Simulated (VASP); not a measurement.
# Ga8As6P2 at 2 levels of theory: results, times and hardware

The system is an interface cell of composition Ga8As6P2. A run at the HSE06 level (16 atoms, 4×3×1 k mesh) finished in 23 min in VASP, on one NVIDIA H100 GPU and 4 MPI ranks on an AMD EPYC 7R13 (Zen 3).

Cell: 16 atoms, edges of 3.846, 5.438 and 16.144 Å, angles of 90°. Single points with forces and stress, computed with VASP 6.6.1. Settings: plane waves to 400 eV with PAW (As, Ga_d, P); no spin polarisation.
- PBEsol (6×4×2 mesh; also fields on a grid): 9.0 min with 1 MPI rank on an Intel Xeon; gap 0.62 eV, largest force 0.018 eV/Å
- HSE06 (4×3×1 mesh; PRECFOCK = Fast): 23 min on one NVIDIA H100 GPU and 4 MPI ranks on an AMD EPYC 7R13 (Zen 3); gap 1.36 eV, largest force 0.033 eV/Å

No ratio is drawn from the two times, since the runs differ in hardware and settings. The time of HSE06 includes a first step with PBE, which took 46 s. A busy host probably lengthened the run of HSE06.

Each step of the HSE06 run was launched with `mpirun -np 4 vasp_std > vasp.out`.

Times are wall-clock times, each measured once on a shared host, where other jobs can slow it. Other jobs may have used the GPU too. Gaps lie between the cell's highest filled and lowest empty level on the k mesh. The results hold for the settings shown, and need not be converged.
